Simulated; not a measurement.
The cost of calculations on Ba8Zr8O23Br

The system is a supercell of composition Ba8Zr8O23Br. A run at the HSE06 level (40 atoms, 1×1×1 shifted k mesh) took 51 s, on one NVIDIA H100 GPU and 2 threads of an AMD EPYC 7R13 (Zen 3).

Cell: 40 atoms, edges of 8.362 Å, angles of 90°, 14.62 Å³ per atom. Single point with forces, populations and analysis of states, run with an electronic-structure code. Settings: plane waves to 420 eV with PAW; a 1×1×1 shifted k mesh; spin-polarised; symmetry off. HSE06 took 51 s on one NVIDIA H100 GPU and 2 threads of an AMD EPYC 7R13 (Zen 3). Result: gap 0.56 eV, largest force 0.372 eV/Å, net moment 1.00 μB.

At one k point in this cell, the results of HSE06 may be off.

Starting cell: 40 atoms, edges of 8.362 Å, angles of 90°, 14.62 Å³ per atom. Its atoms' positions may differ from those above. Relaxation of the atoms, run with an electronic-structure code. Further output: populations. Settings: plane waves to 420 eV with PAW; a 1×1×1 shifted k mesh; spin-polarised; symmetry off. PBEsol took 1.8 min on one NVIDIA H100 GPU and 2 threads of an AMD EPYC 7R13 (Zen 3). Result: gap 0.13 eV, net moment 1.00 μB.

The HSE06 run was launched with:
    dft run in.yaml --threads 2 --pin off --max-ram 30400MiB --runs-dir r --events-out ev --progress --plain --backend cuda --devices 0, --max-vram 18GiB

Each time is the wall time of a single run on a host shared with other jobs, which makes it rough. Other jobs may have used the GPU too. The program was a development build of December 2026, and later builds may differ in speed. With spin, its times can include a search for a lower state. Gaps lie between the cell's highest filled and lowest empty level on the k mesh. The 1×1×1 mesh is coarse, and a denser one would cost more. Results belong to these settings; their convergence is not shown here.
